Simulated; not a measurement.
# What HF and r²SCAN cost for C5H7FO2S

C5H7FO2S (SMILES COC1=CCC(F)S1=O) has 16 atoms, and is taken here as neutral and with spin multiplicity 1. A run at the r²SCAN-D4/def2-SVP level (165 basis functions) took 2.9 s, on 4 threads of an Arm Neoverse V1. Every run below took under ten seconds.

Neighbour distances include: S–O 1.46 Å, C–S 1.84 to 1.88 Å, C–F 1.36 Å, C–O 1.34 to 1.41 Å. Single points, computed with an electronic-structure code. Hardware for each run: 4 threads of an Arm Neoverse V1.
- r²SCAN-D4 (def2-SVP, 165 functions; no search from other starts): 2.9 s; energy −842.40836 hartree
- HF (STO-3G, 56 functions): 0.30 s; energy −829.79336 hartree

No ratio is drawn from the two times, since the runs differ in settings.

The r²SCAN-D4/def2-SVP run was launched with `dft run input.yaml --threads 4 --pin off --max-ram 7830MiB --events-out events.jsonl --progress --plain --runs-dir runs`.

Each time is the wall time of a single run on a shared host, where other jobs can slow it. The times of the program are those of a development build of December 2026. Unless noted, its times include a search for a lower state from other starts. The results hold for the settings shown, and need not be converged.
